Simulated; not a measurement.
# How long does CCSD(T) take for C2H3BS?

C2H3BS (SMILES SB1C=C1) has 7 atoms, and is taken here as neutral and with spin multiplicity 1. A run at the CCSD(T)/def2-TZVPP level (177 basis functions) needed 33 s, on 2 threads of an Arm Neoverse V2. Every run below took under a minute.

Neighbour distances include: B–S 1.78 Å, C–C 1.34 Å, B–C 1.47 Å, S–H 1.34 Å. Single points, computed with an electronic-structure code. Settings: def2-TZVPP (177 functions). Each run used 2 threads of an Arm Neoverse V2.
- PBE-D4: 1.9 s; energy −500.76551 hartree
- r²SCAN-D4: 4.2 s; energy −500.98626 hartree
- B3LYP-D4: 2.7 s; energy −501.10911 hartree
- PBE0-D4: 2.7 s; energy −500.81158 hartree, HOMO–LUMO gap 7.27 eV
- ωB97M-V: 8.0 s; energy −501.01148 hartree
- CCSD(T) (8 frozen orbitals): 33 s; energy −500.35780 hartree, correlation energy −0.63551 hartree

On like hardware and at like settings, r²SCAN-D4 took about 2.2 times as long as PBE-D4, ωB97M-V about 4.2 times and CCSD(T) about 17 times.

The CCSD(T) run was launched with `dft run in.yaml --threads 2 --pin off --events-out ev --progress --plain --max-ram 4352MiB`.

Times are wall-clock times, each measured once on a host shared with other jobs, which makes it rough. The program was a development build of December 2026, and later builds may differ in speed. Unless noted, its times include a search for a lower state from other starts. The results hold for the settings shown, and need not be converged.
